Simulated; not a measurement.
# K3F: results and run times by method

K3F has 4 atoms, and is taken here as neutral and with spin multiplicity 1. A run at the CCSD(T)/def2-TZVP level (130 basis functions) finished in 63 s, on 1 thread of an Intel Xeon at 2.5 GHz (Skylake/Cascade Lake). Every run below took under five minutes.

Neighbour distances: K–K 3.62 to 3.71 Å, K–F 2.14 Å. Single points, computed with an electronic-structure code. Settings: def2-TZVP (130 functions). Each one ran with 1 thread of an Intel Xeon at 2.5 GHz (Skylake/Cascade Lake).

| Method | Energy (hartree) | Correlation energy (hartree) | Wall time | Notes |
| --- | --- | --- | --- | --- |
| PBE-D4 | −1898.96191 | – | 8.1 s |  |
| B97M-V | −1899.21129 | – | 38 s |  |
| HF | −1896.97211 | – | 3.9 s |  |
| B3LYP-D3(BJ)-ATM | −1899.75678 | – | 15 s |  |
| PBE0-D4 | −1899.09621 | – | 9.0 s |  |
| ωB97M-V | −1899.59801 | – | 44 s |  |
| B2PLYP | −1899.20327 | – | 23 s | 16 frozen orbitals |
| RPA@PBE | −1898.12328 | −1.18380 | 23 s | 16 frozen orbitals |
| CCSD(T) | −1897.79921 | −0.82708 | 63 s | 16 frozen orbitals |

On like hardware and at like settings, B97M-V took about 4.6 times as long as PBE-D4, ωB97M-V about 5.5 times and B2PLYP about 2.8 times. No ratio to PBE-D4 is drawn for RPA@PBE or CCSD(T), because of different settings or searches for a lower state.

The CCSD(T) run was launched with `dft run input.yaml --threads 1 --pin off --max-ram 2610MiB --events-out events.jsonl --progress --plain --runs-dir runs`.

Each time is the wall time of a single run on a shared host, where other jobs can slow it. The program was a development build of December 2026, and later builds may differ in speed. Unless noted, its times include a search for a lower state from other starts. Results belong to these settings; their convergence is not shown here.
